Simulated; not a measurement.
# How long does HSE06 take for Ta36N59?

The system is a supercell of composition Ta36N59. A run at the HSE06 level (95 atoms, 1×1×1 k mesh) finished in 30 s, on one NVIDIA H100 GPU and 4 threads of an AMD EPYC 7R13 (Zen 3). Every run below took under a minute.

Cell: 95 atoms, edges of 11.632, 10.924 and 10.235 Å, angles of 90°, 90° and 110.8°, 12.80 Å³ per atom. Single points with forces, run with an electronic-structure code. Settings: spin-polarised; total moment held. Each run used one NVIDIA H100 GPU and 4 threads of an AMD EPYC 7R13 (Zen 3).

| Method | Basis | k mesh | Gap (eV) | Largest force (eV/Å) | Net moment (μB) | Wall time |
| --- | --- | --- | --- | --- | --- | --- |
| PBEsol | PAW (an earlier set), 420 eV | 1×1×1 shifted | 0.05 | 0.315 | 1.00 | 4.0 s |
| r²SCAN | PAW (an earlier set), 500 eV | 1×1×1 | 0.13 | 0.266 | 1.00 | 5.0 s |
| HSE06 | PAW (an earlier set), 420 eV | 1×1×1 | 0.36 | 0.360 | 1.00 | 30 s |

No ratio to PBEsol is drawn for r²SCAN or HSE06, since the runs differ in settings. At one k point in this cell, the results of HSE06 may be off.

Each time is the wall time of a single run on a host shared with other jobs, which makes it rough. Other jobs may have used the GPU too. The times of the program are those of a development build of December 2026. With spin, its times can include a search for a lower state. Gaps lie between the cell's highest filled and lowest empty level on the k mesh. Results belong to these settings; their convergence is not shown here.
